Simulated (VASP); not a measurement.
# Rb2Se at 2 levels of theory: results, times and hardware

The system is a crystal of composition Rb2Se. A run at the r²SCAN level (3 atoms, 6×6×6 k mesh) needed 3.1 min in VASP, with 1 MPI rank on an AMD EPYC 9R14 (Zen 4). Every run below took under five minutes.

Cell: 3 atoms, space group Fm-3m, edges of 5.698 Å, angles of 60°, 43.60 Å³ per atom. Single points, computed with VASP 6.6.1. Settings: no spin polarisation.

| Method | Basis | k mesh | Gap (eV) | Pressure (GPa) | Wall time | Hardware | Notes |
| --- | --- | --- | --- | --- | --- | --- | --- |
| PBE | PAW (Rb_sv, Se), 500 eV | 4×4×4 | 1.83 | 0.3 | 19 s | 1 MPI rank, AMD EPYC 7R13 (Zen 3) |  |
| r²SCAN | PAW (Rb_sv, Se), 550 eV | 6×6×6 | 2.19 | 0.0 | 3.1 min | 1 MPI rank, AMD EPYC 9R14 (Zen 4) | also fields on a grid |

No ratio is drawn from the two times, since the runs differ in hardware and settings. The time of r²SCAN includes a first step with PBE, which took 41 s.

Each step of the r²SCAN run was launched with `mpirun -np 1 vasp_std > vasp.out`.

Each time is the wall time of a single run on a host shared with other jobs, which makes it rough. Gaps are read on the k mesh, which can miss the band edges. Results belong to these settings; their convergence is not shown here.
